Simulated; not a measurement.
# Timings for C2H3LiMgSi: HF and r²SCAN

C2H3LiMgSi has 8 atoms, and is taken here as neutral and with spin multiplicity 1. A run at the r²SCAN-D4/def2-SVP level (88 basis functions) took 1.8 s, on 2 threads of an Intel Xeon Platinum 8259CL (Cascade Lake). Every run below took under ten seconds.

Neighbour distances include: Mg–Si 2.48 Å, Si–C 1.90 Å, Li–Mg 3.02 Å, C–C 1.33 Å. Single points, computed with an electronic-structure code. Hardware for each run: 2 threads of an Intel Xeon Platinum 8259CL (Cascade Lake).

| Method | Basis | Energy (hartree) | Wall time | Notes |
| --- | --- | --- | --- | --- |
| r²SCAN-D4 | def2-SVP (88 functions) | −574.57504 | 1.8 s | no search from other starts |
| HF | STO-3G (36 functions) | −566.37809 | 0.32 s |  |

No cost ratio is given, since the runs differ in settings.

The r²SCAN-D4/def2-SVP run was launched with `dft run input.yaml --threads 2 --pin off --max-ram 4350MiB --events-out events.jsonl --progress --plain --runs-dir runs`.

Times are wall-clock times, each measured once on a shared host, where other jobs can slow it. The times of the program are those of a development build of December 2026. Unless noted, its times include a search for a lower state from other starts. Results belong to these settings; their convergence is not shown here.
